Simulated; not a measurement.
# Timings for Si2H2OBr2: HF and r²SCAN

Si2H2OBr2 (SMILES O=[SiH][SiH](Br)Br) has 7 atoms, and is taken here as neutral and with spin multiplicity 1. A run at the r²SCAN-D4/def2-SVP level (124 basis functions) finished in 3.6 s, on 2 threads of an Intel Xeon Platinum 8259CL (Cascade Lake). Every run below took under ten seconds.

Neighbour distances: Si–Br 2.23 to 2.24 Å, Si–Si 2.31 Å, Si–O 1.50 Å, Si–H 1.46 Å. Single points, run with an electronic-structure code. Each one ran with 2 threads of an Intel Xeon Platinum 8259CL (Cascade Lake).
- r²SCAN-D4 (def2-SVP, 124 functions; no search from other starts): 3.6 s; energy −5802.83175 hartree, HOMO–LUMO gap 3.36 eV
- HF (STO-3G, 61 functions): 0.99 s; energy −5735.57899 hartree

No cost ratio is given, since the runs differ in settings.

The r²SCAN-D4/def2-SVP run was launched with `dft run input.yaml --threads 2 --pin off --max-ram 4350MiB --events-out events.jsonl --progress --plain --runs-dir runs`.

Times are wall-clock times, each measured once on a shared host, where other jobs can slow it. The times of the program are those of a development build of December 2026. Unless noted, its times include a search for a lower state from other starts. Results belong to these settings; their convergence is not shown here.
